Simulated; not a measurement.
# How long does CCSD(T) take for RuPt2?

RuPt2 has 3 atoms, and is taken here with a charge of −1 and with spin multiplicity 2. A run at the CCSD(T)/def2-TZVPD level (126 basis functions) took 63 s, on 4 threads of an Intel Xeon 6975P-C (Granite Rapids), building on an earlier run. Every run below took under five minutes.

Neighbour distances: Pt–Pt 2.62 Å, Ru–Pt 2.38 Å. Single points, computed with an electronic-structure code. Settings: def2-TZVPD (126 functions); unrestricted; no search from other starts; core potential; started from an earlier run. Each one ran with 4 threads of an Intel Xeon 6975P-C (Granite Rapids).

| Method | Energy (hartree) | Correlation energy (hartree) | Wall time | Notes |
| --- | --- | --- | --- | --- |
| BLYP-D4 | −333.59268 | – | 11 s |  |
| PBE-D4 | −333.74993 | – | 11 s |  |
| r²SCAN-D4 | −333.75725 | – | 47 s | also forces |
| B3LYP-D4 | −333.72362 | – | 12 s |  |
| HSE06-D4 | −333.56310 | – | 6.5 s |  |
| r²SCAN0-D4 | −333.54757 | – | 40 s |  |
| RPA@PBE | −332.62608 | −1.86349 | 12 s | no frozen orbitals |
| CCSD(T) | −332.20042 | −1.26888 | 63 s | no frozen orbitals |

No ratio to PBE-D4 is drawn for the higher levels, because of different settings or a start from an earlier run. The highest filled level lies above zero in at least one run, where the extra charge is then held only by the finite basis. ⟨S²⟩ of the unrestricted determinant reaches 3.68, against 0.75 for a pure spin state. The T1 diagnostic reaches 0.066, so coupled cluster is less dependable here than usual.

The CCSD(T) run was launched with `dft run in.yaml --threads 4 --pin off --events-out ev --progress --plain --max-ram 3916MiB`.

Times are wall-clock times, each measured once on a shared host, where other jobs can slow it. The times of the program are those of a development build of December 2026. Results belong to these settings; their convergence is not shown here.
